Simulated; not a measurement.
The cost of calculations on Ca31BiO31

The system is a supercell of composition Ca31BiO31 with a charge of +1 per cell. A run at the r²SCAN level (63 atoms, 1×1×1 shifted k mesh) needed 5.3 s, on one NVIDIA GB300 GPU and 8 threads of an Arm Neoverse V2. Every run below took under ten seconds.

Cell: 63 atoms, edges of 9.535 Å, angles of 90°, 13.76 Å³ per atom. Single point with forces, populations and analysis of states, run with an electronic-structure code. Settings: plane waves to 500 eV with PAW; a 1×1×1 shifted k mesh; no spin polarisation; symmetry off. r²SCAN took 5.3 s on one NVIDIA GB300 GPU and 8 threads of an Arm Neoverse V2. Result: gap 1.30 eV, largest force 0.069 eV/Å.

Starting cell: 63 atoms, edges of 9.535 Å, angles of 90°, 13.76 Å³ per atom. Its atoms' positions may differ from those above. Relaxation of the atoms, run with an electronic-structure code. Further output: populations. Settings: plane waves to 420 eV with PAW; a 1×1×1 shifted k mesh; no spin polarisation; symmetry off. PBEsol took 7.6 s on one NVIDIA GB300 GPU and 8 threads of an Arm Neoverse V2. Result: gap 0.97 eV.

The r²SCAN run was launched with:
    dft run in.yaml --threads 8 --pin off --max-ram 118750MiB --runs-dir r --events-out ev --progress --plain --backend cuda --devices 0,

Each time is the wall time of a single run on a host shared with other jobs, which makes it rough. Other jobs may have used the GPU too. The program was a development build of December 2026, and later builds may differ in speed. Gaps lie between the cell's highest filled and lowest empty level on the k mesh. Results belong to these settings; their convergence is not shown here.
